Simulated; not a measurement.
# TiNH3ClF3: results and run times by method

TiNH3ClF3 has 9 atoms, and is taken here as neutral and with spin multiplicity 1. A geometry optimisation at the PBE0-D4/def2-SVP level (120 basis functions) finished in 42 s, on 4 threads of an Arm Neoverse V1. Every run below took under a minute.

Neighbour distances at the start: Ti–Cl 2.32 Å, Ti–F 1.71 to 1.72 Å, N–H 1.02 to 1.04 Å. No bond of normal length joins TiClF3 and NH3, which come within 2.54 Å. Geometry optimisation, computed with an electronic-structure code. Settings: def2-SVP (120 functions). PBE0-D4 took 42 s on 4 threads of an Arm Neoverse V1. Result: energy −1664.83719 hartree, dipole 5.20 D.

Neighbour distances at the start: Ti–Cl 2.16 Å, Ti–F 1.71 to 1.79 Å, N–H 1.03 to 1.04 Å. No bond of normal length joins TiClF3 and NH3, which come within 2.12 Å. Geometry optimisation, computed with an electronic-structure code. Settings: def2-SVP (120 functions). LDA took 9.7 s on 4 threads of an Arm Neoverse V2. Result: energy −1659.67517 hartree, dipole 4.98 D.

The PBE0-D4 run was launched with `dft run input.yaml --threads 4 --pin off --max-ram 5120MiB --backend cpu --events-out ev --progress --plain --runs-dir out`.

Each time is the wall time of a single run on a shared host, where other jobs can slow it. The program was a development build of December 2026, and later builds may differ in speed. Unless noted, its times include a search for a lower state from other starts. Results belong to these settings; their convergence is not shown here.
